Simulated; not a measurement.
# C4H2Te: results and run times by method

C4H2Te (SMILES C=C=C=C=[Te]) has 7 atoms, and is taken here as neutral and with spin multiplicity 3, which need not be its ground state. A run at the PBE0/def2-TZVPD level (225 basis functions) needed 27 s, on 1 thread of an Arm Neoverse V2. Every run below took under a minute.

Neighbour distances: C–Te 1.92 Å, C–C 1.28 to 1.31 Å, C–H 1.10 Å. Single point, run with an electronic-structure code. Settings: def2-TZVPD (225 functions); unrestricted; core potential. PBE0 took 27 s on 1 thread of an Arm Neoverse V2. Result: energy −421.36622 hartree.

Another geometry was used too. Neighbour distances: C–Te 1.92 Å, C–C 1.26 to 1.30 Å, C–H 1.08 Å. Single point, run with an electronic-structure code. Settings: def2-SVP (92 functions); unrestricted; no search from other starts; core potential. r²SCAN-D4 took 5.4 s on 1 thread of an Arm Neoverse V2. Result: energy −421.38174 hartree.

The PBE0/def2-TZVPD run was launched with `dft run input.yaml --threads 1 --pin off --max-ram 2610MiB --events-out events.jsonl --progress --plain --runs-dir runs`.

Times are wall-clock times, each measured once on a host shared with other jobs, which makes it rough. The program was a development build of December 2026, and later builds may differ in speed. Unless noted, its times include a search for a lower state from other starts. Results belong to these settings; their convergence is not shown here.
